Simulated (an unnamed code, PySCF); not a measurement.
# C2H7O: results and run times by method

C2H7O (SMILES CC[OH2+]) has 10 atoms, and is taken here with a charge of +1 and with spin multiplicity 1. A run at the CCSD(T)/def2-TZVPP level (191 basis functions) needed 39 s in the unnamed code, on 2 threads of an Arm Neoverse V2.

Neighbour distances: C–O 1.54 Å, C–C 1.49 Å, O–H 0.97 Å, C–H 1.09 Å. The geometry need not be a minimum. Single points, computed with the unnamed code. Settings: def2-TZVPP (191 functions). Each run used 2 threads of an Arm Neoverse V2.

| Method | Energy (hartree) | Correlation energy (hartree) | HOMO–LUMO gap (eV) | Wall time | Notes |
| --- | --- | --- | --- | --- | --- |
| PBE-D4 | −155.21839 | – | – | 1.4 s |  |
| r²SCAN-D4 | −155.32387 | – | – | 3.0 s |  |
| B3LYP-D4 | −155.42675 | – | – | 2.0 s |  |
| PBE0-D4 | −155.23578 | – | 9.83 | 1.9 s |  |
| ωB97M-V | −155.33324 | – | – | 6.5 s |  |
| CCSD(T) | −155.10921 | −0.64508 | – | 39 s | 3 frozen orbitals |

With matching settings and hardware, r²SCAN-D4 took about 2.1 times as long as PBE-D4, ωB97M-V about 4.7 times and CCSD(T) about 28 times.

Another geometry was used too. Neighbour distances: C–O 1.52 Å, C–C 1.49 Å, O–H 0.98 Å, C–H 1.10 Å. Single points, computed with PySCF 2.14.0 (with in-house routines). Settings: def2-TZVP (135 functions); density fitting. Hardware for each run: 1 thread of an Arm Neoverse N1.

| Method | Energy (hartree) | HOMO–LUMO gap (eV) |
| --- | --- | --- |
| PBE-D3(BJ) | −155.21536 | 7.33 |
| r²SCAN-D3(BJ) | −155.31867 | 8.39 |
| HF | −154.45789 | 16.72 |
| B3LYP-D3(BJ) | −155.42397 | 9.25 |

The CCSD(T)/def2-TZVPP run was launched with `dft run in.yaml --threads 2 --pin off --events-out ev --progress --plain --max-ram 4352MiB`.

Each time is the wall time of a single run on a host shared with other jobs, which makes it rough. The unnamed code was a development build of December 2026, and later builds may differ in speed. Unless noted, its times include a search for a lower state from other starts. Results belong to these settings; their convergence is not shown here.
